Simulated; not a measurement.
# The cost of calculations on SnTe3

The system is a crystal of composition SnTe3. A run at the r²SCAN level (4 atoms, 8×8×8 k mesh) took 15 s, on 1 thread of an Intel Xeon 6975P-C (Granite Rapids). Every run below took under a minute.

Cell: 4 atoms, space group Im-3m, edges of 5.551 Å, angles of 109.5°, 32.92 Å³ per atom. Single points with forces and stress, computed with an electronic-structure code. Settings: an 8×8×8 k mesh; no spin polarisation. Hardware for each run: 1 thread of an Intel Xeon 6975P-C (Granite Rapids).
- PBE (plane waves to 420 eV with PAW; also bands on a path, DOS, Bader charges, populations and fields on a grid): 36 s; no gap, pressure 0.0 GPa
- r²SCAN (plane waves to 500 eV with PAW): 15 s; no gap, pressure −0.7 GPa

No ratio is drawn from the two times, since the runs differ in settings.

The r²SCAN run was launched with `dft run input.yaml --threads 1 --pin off --max-ram 2560MiB --backend cpu --events-out ev --progress --plain --runs-dir out`.

Each time is the wall time of a single run on a shared host, where other jobs can slow it. The program was a development build of December 2026, and later builds may differ in speed. Results belong to these settings; their convergence is not shown here.
